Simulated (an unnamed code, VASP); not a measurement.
NaBe2: results and run times by method

The system is a crystal of composition NaBe2. A relaxation of cell and atoms at the r²SCAN level (6 atoms, 10×10×10 k mesh) needed 17 s in the unnamed code, on 1 thread of an AMD EPYC 9R45 (Zen 5).

Starting cell: 6 atoms, space group Fd-3m, edges of 4.695 Å, angles of 60°, 12.20 Å³ per atom. Relaxation of cell and atoms, computed with the unnamed code. Settings: plane waves to 500 eV with PAW; a 10×10×10 k mesh; no spin polarisation. r²SCAN took 17 s on 1 thread of an AMD EPYC 9R45 (Zen 5). Result: relaxed volume 13.63 Å³/atom, no gap.

Starting cell: 6 atoms, space group Fd-3m, edges of 4.665 Å, angles of 60°, 11.97 Å³ per atom. Relaxation of cell and atoms, run with VASP 6.6.1. Settings: plane waves to 600 eV with PAW (Be, Na_pv); a 10×10×10 k mesh; no spin polarisation; PBEsol. Result: relaxed volume 13.41 Å³/atom, no gap.

The r²SCAN run was launched with:
    dft run input.yaml --threads 1 --pin off --max-ram 2560MiB --backend cpu --events-out ev --progress --plain --runs-dir out

Times are wall-clock times, each measured once on a host shared with other jobs, which makes it rough. The unnamed code was a development build of December 2026, and later builds may differ in speed. Results belong to these settings; their convergence is not shown here.
